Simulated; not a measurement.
# How long does r²SCAN take for AlSnSiNH2?

AlSnSiNH2 has 6 atoms, and is taken here as neutral and with spin multiplicity 1. A run at the r²SCAN-D4/def2-SVP level (86 basis functions) took 5.7 s, on 1 thread of an AMD EPYC (Zen 3). Every run below took under ten seconds.

Neighbour distances include: Sn–Si 2.58 Å, Al–Sn 2.67 Å, Al–Si 2.65 Å, Si–N 1.67 Å. Single points, run with an electronic-structure code. Hardware for each run: 1 thread of an AMD EPYC (Zen 3).
- r²SCAN-D4 (def2-SVP, 86 functions; no search from other starts; core potential): 5.7 s; energy −801.92404 hartree, HOMO–LUMO gap 1.31 eV
- HF (STO-3G, 52 functions): 2.6 s; energy −6542.69330 hartree

No ratio is drawn from the two times, since the runs differ in settings.

The r²SCAN-D4/def2-SVP run was launched with `dft run input.yaml --threads 1 --pin off --max-ram 2610MiB --events-out events.jsonl --progress --plain --runs-dir runs`.

Times are wall-clock times, each measured once on a host shared with other jobs, which makes it rough. The times of the program are those of a development build of December 2026. Unless noted, its times include a search for a lower state from other starts. The results hold for the settings shown, and need not be converged.
